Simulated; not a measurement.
# The cost of calculations on C2H3LiN

C2H3LiN (SMILES [Li][N+]#CC) has 7 atoms, and is taken here with a charge of +1 and with spin multiplicity 3, which need not be its ground state. A run at the PBE0/def2-TZVPD level (155 basis functions) finished in 1.8 min, on 1 thread of an Arm Neoverse V2. Every run below took under five minutes.

Neighbour distances: C–N 1.16 Å, C–C 1.44 Å, Li–N 1.90 Å, C–H 1.10 Å. Single point, computed with an electronic-structure code. Settings: def2-TZVPD (155 functions); unrestricted. PBE0 took 1.8 min on 1 thread of an Arm Neoverse V2. Result: energy −139.73818 hartree.

Another geometry was used too. Neighbour distances: C–N 1.15 Å, C–C 1.41 Å, Li–N 1.86 Å, C–H 1.09 Å. Single point, run with an electronic-structure code. Settings: def2-SVP (66 functions); unrestricted; no search from other starts. r²SCAN-D4 took 20 s on 1 thread of an Arm Neoverse V2. Result: energy −139.67499 hartree.

The PBE0/def2-TZVPD run was launched with `dft run input.yaml --threads 1 --pin off --max-ram 2610MiB --events-out events.jsonl --progress --plain --runs-dir runs`.

Each time is the wall time of a single run on a host shared with other jobs, which makes it rough. The times of the program are those of a development build of December 2026. Unless noted, its times include a search for a lower state from other starts. The results hold for the settings shown, and need not be converged.
